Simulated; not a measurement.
Timings for C3H9ClOSi: r²SCAN, CCSD(T) and more

C3H9ClOSi (SMILES CO[SiH](C)CCl) has 15 atoms, and is taken here as neutral and with spin multiplicity 1. A run at the CCSD(T)/def2-SVP level (137 basis functions) took 27 s, on 2 threads of an Arm Neoverse V2. Every run below took under a minute.

Neighbour distances include: C–Cl 1.82 Å, Si–O 1.67 Å, Si–C 1.87 to 1.89 Å, C–O 1.41 Å. Single points, run with an electronic-structure code. Each one ran with 2 threads of an Arm Neoverse V2.

Method   Basis                       Energy (hartree)  Correlation energy (hartree)  Wall time  Notes
MP2      def2-TZVPP (334 functions)  −943.36972        −1.07473                      11 s       14 frozen orbitals
CCSD(T)  def2-SVP (137 functions)    −942.74319        −0.93982                      27 s       14 frozen orbitals

No cost ratio is given, since the runs differ in settings.

Another geometry was used too. Neighbour distances include: C–Cl 1.79 Å, Si–O 1.62 Å, Si–C 1.89 to 1.92 Å, C–O 1.40 Å. Single point, run with an electronic-structure code. Settings: def2-SVP (137 functions); no search from other starts. r²SCAN-D4 took 2.7 s on 2 threads of an Arm Neoverse V2. Result: energy −944.14182 hartree, HOMO–LUMO gap 6.52 eV.

The CCSD(T)/def2-SVP run was launched with:
    dft run input.yaml --threads 2 --pin off --max-ram 5220MiB --events-out events.jsonl --progress --plain --runs-dir runs

Times are wall-clock times, each measured once on a host shared with other jobs, which makes it rough. The times of the program are those of a development build of December 2026. Unless noted, its times include a search for a lower state from other starts. The results hold for the settings shown, and need not be converged.
